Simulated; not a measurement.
# LiSi23O48 at 4 levels of theory: results, times and hardware

The system is a supercell of composition LiSi23O48 with a charge of −1 per cell. A run at the HSE06 level (72 atoms, 1×1×1 shifted k mesh) took 2.5 min, on one NVIDIA H100 GPU and 4 threads of an AMD EPYC 7R13 (Zen 3). Every run below took under ten minutes.

Cell: 72 atoms, edges of 9.902, 9.902 and 10.886 Å, angles of 90°, 90° and 120°, 12.84 Å³ per atom. Single points with forces, populations and analysis of states, run with an electronic-structure code. Settings: a 1×1×1 shifted k mesh; spin-polarised; symmetry off. Each one ran with one NVIDIA H100 GPU and 4 threads of an AMD EPYC 7R13 (Zen 3).

| Method | Basis | Gap (eV) | Largest force (eV/Å) | Net moment (μB) | Wall time |
| --- | --- | --- | --- | --- | --- |
| LDA | PAW, 420 eV | 0.07 | 0.292 | 2.00 | 6.3 s |
| PBE | PAW, 420 eV | 0.08 | 0.151 | 2.00 | 8.0 s |
| r²SCAN | PAW, 500 eV | 0.09 | 0.283 | 2.00 | 16 s |
| HSE06 | PAW, 420 eV | 0.43 | 0.568 | 2.00 | 2.5 min |

No ratio to PBE is drawn for r²SCAN or HSE06, because of different settings or searches for a lower state. The gap is 0.35 eV wider with HSE06 than with PBE. At one k point in this cell, the results of HSE06 may be off.

Starting cell: 72 atoms, edges of 9.902, 9.902 and 10.886 Å, angles of 90°, 90° and 120°, 12.84 Å³ per atom. Its atoms' positions may differ from those above. Relaxation of the atoms, computed with an electronic-structure code. Further output: populations and analysis of states. Settings: plane waves to 420 eV with PAW; a 1×1×1 shifted k mesh; spin-polarised; symmetry off. HSE06 took 8.8 min on one NVIDIA GB300 GPU and 8 threads of an Arm Neoverse V2. Result: gap 1.14 eV, net moment 2.00 μB.

At one k point in this cell, the results of HSE06 may be off.

The HSE06 (single point) run was launched with `dft run in.yaml --threads 4 --pin off --max-ram 42750MiB --runs-dir r --events-out ev --progress --plain --backend cuda --devices 0, --max-vram 37GiB`.

Times are wall-clock times, each measured once on a host shared with other jobs, which makes it rough. Other jobs may have used the GPU too. The times of the program are those of a development build of December 2026. With spin, its times can include a search for a lower state. Gaps lie between the cell's highest filled and lowest empty level on the k mesh. The 1×1×1 mesh is coarse, and a denser one would cost more. The results hold for the settings shown, and need not be converged.
